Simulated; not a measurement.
What PBE and PBE0 cost for Cu4Cl4

Cu4Cl4 has 8 atoms, and is taken here with a charge of +1 and with spin multiplicity 2. A run at the PBE0-D4/def2-TZVP level (328 basis functions) needed 3.6 min, on 4 threads of an AMD EPYC 7B13 (Zen 3).

Neighbour distances: Cu–Cu 2.47 to 2.78 Å, Cu–Cl 2.16 to 2.23 Å. Single points, run with an electronic-structure code. Settings: def2-TZVP (328 functions); unrestricted; no search from other starts. Each run used 4 threads of an AMD EPYC 7B13 (Zen 3).

Method     Energy (hartree)  Wall time  Notes
PBE-D4     −8401.33858       43 s       started from an earlier run
r²SCAN-D4  −8402.88516       1.7 min    started from an earlier run
PBE0-D4    −8401.43116       3.6 min

No ratio to PBE-D4 is drawn for r²SCAN-D4 or PBE0-D4, because of different settings or a start from an earlier run.

The PBE0-D4 run was launched with:
    dft run in.yaml --threads 4 --pin off --events-out ev --progress --plain --max-ram 6963MiB

Times are wall-clock times, each measured once on a host shared with other jobs, which makes it rough. The program was a development build of December 2026, and later builds may differ in speed. The results hold for the settings shown, and need not be converged.
